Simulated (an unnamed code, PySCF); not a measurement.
What BLYP cost for CH5FO2Si

CH5FO2Si (SMILES CO[SiH](O)F) has 10 atoms, and is taken here as neutral and with spin multiplicity 1.

Neighbour distances include: Si–F 1.60 Å, Si–O 1.62 Å, C–O 1.41 Å, Si–H 1.47 Å. Single points, computed with PySCF 2.14.0. Each one ran with 1 thread of an Intel Xeon at 2.5 GHz (Skylake/Cascade Lake).

Method  Basis                    Energy (hartree)  Correlation energy (hartree)  HOMO–LUMO gap (eV)  Dipole (D)  Wall time  Notes
BLYP    def2-SVP (99 functions)  −580.64783        –                             7.29                1.71        76 s       also forces
HF      def2-SVP (99 functions)  −578.70786        –                             17.61               2.00        19 s       also forces
B3LYP   6-31G* (89 functions)    −581.03346        –                             9.45                1.82        73 s       Cartesian functions; also forces
PBE0    def2-SVP (99 functions)  −580.29303        –                             10.17               1.81        87 s       also forces
CCSD    cc-pVDZ (99 functions)   −579.85446        −0.82732                      –                   –           39 s       9 frozen orbitals

On like hardware and at like settings, PBE0/def2-SVP took about 1.1 times as long as BLYP/def2-SVP. No ratio to BLYP/def2-SVP is drawn for B3LYP/6-31G* or CCSD/cc-pVDZ, since the runs differ in settings.

Another geometry was used too. Neighbour distances include: Si–F 1.61 Å, Si–O 1.63 to 1.65 Å, C–O 1.43 Å, Si–H 1.47 Å. Single points, run with the unnamed code. Each run used 1 thread of an Intel Xeon at 2.5 GHz (Skylake/Cascade Lake).

Method   Basis                       Energy (hartree)  Correlation energy (hartree)  HOMO–LUMO gap (eV)  Dipole (D)  Notes
PBE0     def2-TZVPD (245 functions)  −580.76914        –                             8.75                1.27        also forces
MP2      def2-TZVPP (236 functions)  −580.20896        −1.01919                      –                   –           9 frozen orbitals
CCSD(T)  def2-SVP (99 functions)     −579.54887        −0.84231                      –                   –           9 frozen orbitals

No ratio to PBE0/def2-TZVPD is drawn for MP2/def2-TZVPP or CCSD(T)/def2-SVP, since the runs differ in settings.

The CCSD(T)/def2-SVP run was launched with:
    dft run input.yaml --threads 1 --pin off --max-ram 2610MiB --events-out events.jsonl --progress --plain --runs-dir runs

Each time is the wall time of a single run on a shared host, where other jobs can slow it. Results belong to these settings; their convergence is not shown here.
